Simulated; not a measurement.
# The cost of calculations on C3H5BF3N

C3H5BF3N (SMILES N=C(CF)CB(F)F) has 13 atoms, and is taken here as neutral and with spin multiplicity 1. A run at the CCSD(T)/def2-SVP level (137 basis functions) needed 26 s, on 4 threads of an Arm Neoverse V2. Every run below took under a minute.

Neighbour distances include: C–F 1.40 Å, B–F 1.32 Å, C–N 1.27 Å, C–C 1.51 Å. Single points, run with an electronic-structure code. Hardware for each run: 4 threads of an Arm Neoverse V2.

| Method | Basis | Energy (hartree) | Correlation energy (hartree) | Wall time | Notes |
| --- | --- | --- | --- | --- | --- |
| MP2 | def2-TZVPP (318 functions) | −495.82420 | −1.52902 | 6.0 s | 8 frozen orbitals |
| CCSD(T) | def2-SVP (137 functions) | −494.97466 | −1.27472 | 26 s | 8 frozen orbitals |

No ratio is drawn from the two times, since the runs differ in settings.

Another geometry was used too. Neighbour distances include: C–F 1.37 Å, B–F 1.32 Å, C–N 1.25 Å, C–C 1.51 Å. Single point, computed with an electronic-structure code. Settings: def2-SVP (137 functions); no search from other starts. r²SCAN-D4 took 1.4 s on 4 threads of an Arm Neoverse V2. Result: energy −495.94820 hartree.

The CCSD(T)/def2-SVP run was launched with `dft run input.yaml --threads 4 --pin off --max-ram 7830MiB --events-out events.jsonl --progress --plain --runs-dir runs`.

Times are wall-clock times, each measured once on a host shared with other jobs, which makes it rough. The program was a development build of December 2026, and later builds may differ in speed. Unless noted, its times include a search for a lower state from other starts. The results hold for the settings shown, and need not be converged.
